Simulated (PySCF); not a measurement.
# Timings for C4H4N: ωB97X and PBE0

C4H4N has 9 atoms, and is taken here as neutral and with spin multiplicity 2. A run at the PBE0-D3(BJ)/ma-def2-TZVP level (199 basis functions) needed 16 s in PySCF, on 1 thread of an Arm Neoverse V1.

Neighbour distances: C–N 1.37 to 1.40 Å, C–C 1.39 to 1.45 Å, N–H 1.01 Å, C–H 1.09 to 1.10 Å. Single points, run with PySCF 2.14.0 (with in-house routines). Settings: ma-def2-TZVP (199 functions); unrestricted; density fitting.
- PBE0-D3(BJ): 16 s on 1 thread of an Arm Neoverse V1; energy −209.29738 hartree, dipole 2.59 D
- ωB97X-D3(BJ): 24 s on 1 thread of an Arm Neoverse V2; energy −209.62279 hartree, dipole 2.64 D

No cost ratio is given, since the runs differ in hardware.

Each time is the wall time of a single run on a shared host, where other jobs can slow it. Results belong to these settings; their convergence is not shown here.
